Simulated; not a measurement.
# AlGeSiH3F: results and run times by method

AlGeSiH3F has 7 atoms, and is taken here with a charge of +1 and with spin multiplicity 1. A run at the r²SCAN-D4/def2-SVP level (97 basis functions) needed 1.5 s, on 1 thread of an Intel Xeon 6975P-C (Granite Rapids).

Neighbour distances include: Al–Ge 2.73 Å, Ge–F 2.21 Å, Al–Si 2.40 Å, Al–F 1.75 Å. Single points, run with an electronic-structure code. Each run used 1 thread of an Intel Xeon 6975P-C (Granite Rapids).
- r²SCAN-D4 (def2-SVP, 97 functions; no search from other starts): 1.5 s; energy −2709.66366 hartree, HOMO–LUMO gap 1.56 eV
- HF (STO-3G, 44 functions): 0.28 s; energy −2675.90142 hartree

No ratio is drawn from the two times, since the runs differ in settings.

The r²SCAN-D4/def2-SVP run was launched with `dft run input.yaml --threads 1 --pin off --max-ram 2610MiB --events-out events.jsonl --progress --plain --runs-dir runs`.

Each time is the wall time of a single run on a shared host, where other jobs can slow it. The times of the program are those of a development build of December 2026. Unless noted, its times include a search for a lower state from other starts. The results hold for the settings shown, and need not be converged.
